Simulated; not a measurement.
# CH2O2 at 11 levels of theory: results, times and hardware

CH2O2 (SMILES O.[C-]#[O+]) has 5 atoms, and is taken here as neutral and with spin multiplicity 1. A run at the CCSD(T)/def2-TZVPPD level (151 basis functions) needed 13 s, on 2 threads of an Arm Neoverse V1.

Neighbour distances: C–O 1.12 Å, O–H 0.96 Å. No bond of normal length joins H2O and CO, which come within 2.31 Å. Single points, run with an electronic-structure code. Hardware for each run: 2 threads of an Arm Neoverse V1.

| Method | Basis | Energy (hartree) | Correlation energy (hartree) | HOMO–LUMO gap (eV) | Wall time | Notes |
| --- | --- | --- | --- | --- | --- | --- |
| BLYP-D4 | def2-TZVPPD (151 functions) | −189.80601 | – | – | 1.0 s |  |
| PBE-D4 | def2-TZVPPD (151 functions) | −189.62225 | – | – | 0.90 s |  |
| B97M-V | def2-TZVPPD (151 functions) | −189.78218 | – | – | 3.0 s |  |
| r²SCAN-D4 | def2-TZVPPD (151 functions) | −189.72725 | – | – | 1.6 s |  |
| HF | STO-3G (17 functions) | −186.18904 | – | – | 0.05 s |  |
| B3LYP-D4 | def2-TZVPPD (151 functions) | −189.83626 | – | – | 1.2 s |  |
| PBE0-D4 | def2-TZVPPD (151 functions) | −189.61842 | – | 7.60 | 1.1 s |  |
| ωB97M-V | def2-TZVPPD (151 functions) | −189.77815 | – | – | 3.6 s |  |
| B2PLYP | def2-TZVPPD (151 functions) | −189.70853 | – | – | 2.0 s | 3 frozen orbitals |
| MP2 | def2-QZVPPD (261 functions) | −189.52328 | −0.66485 | – | 4.3 s | 3 frozen orbitals |
| CCSD(T) | def2-TZVPPD (151 functions) | −189.50395 | −0.65342 | – | 13 s | 3 frozen orbitals |

At the same numerical settings on the same kind of machine, ωB97M-V/def2-TZVPPD took about 3.6 times as long as BLYP-D4/def2-TZVPPD, B2PLYP/def2-TZVPPD about 2.0 times and CCSD(T)/def2-TZVPPD about 13 times. No ratio to BLYP-D4/def2-TZVPPD is drawn for MP2/def2-QZVPPD, since the runs differ in settings.

The CCSD(T)/def2-TZVPPD run was launched with `dft run in.yaml --threads 2 --pin off --events-out ev --progress --plain --max-ram 5222MiB`.

Times are wall-clock times, each measured once on a host shared with other jobs, which makes it rough. The times of the program are those of a development build of December 2026. Unless noted, its times include a search for a lower state from other starts. Results belong to these settings; their convergence is not shown here.
